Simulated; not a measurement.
# Timings for TiH2ClF3: BLYP and BHLYP

TiH2ClF3 has 7 atoms, and is taken here as neutral and with spin multiplicity 1. A geometry optimisation at the BHLYP/def2-SVP level (101 basis functions) took 43 s, on 2 threads of an AMD EPYC 9R45 (Zen 5).

Neighbour distances at the start: Ti–F 1.71 Å, Ti–H 1.85 Å, Cl–H 1.31 Å. No bond of normal length joins TiHF3 and HCl, which come within 1.92 Å. Geometry optimisation, run with an electronic-structure code. Settings: def2-SVP (101 functions). BHLYP took 43 s on 2 threads of an AMD EPYC 9R45 (Zen 5). Result: energy −1609.94140 hartree, dipole 1.77 D.

Neighbour distances at the start: Ti–F 1.77 Å, Ti–H 1.70 Å, Cl–H 1.34 Å. No bond of normal length joins TiHF3 and HCl, which come within 1.86 Å. Geometry optimisation, run with an electronic-structure code. Settings: def2-mTZVP (118 functions). BLYP-D4 took 36 s on 4 threads of an Arm Neoverse V1. Result: energy −1610.76851 hartree, dipole 2.36 D.

The BHLYP/def2-SVP run was launched with `dft run input.yaml --threads 2 --pin off --max-ram 3072MiB --backend cpu --events-out ev --progress --plain --runs-dir out`.

Each time is the wall time of a single run on a shared host, where other jobs can slow it. The times of the program are those of a development build of December 2026. Unless noted, its times include a search for a lower state from other starts. The results hold for the settings shown, and need not be converged.
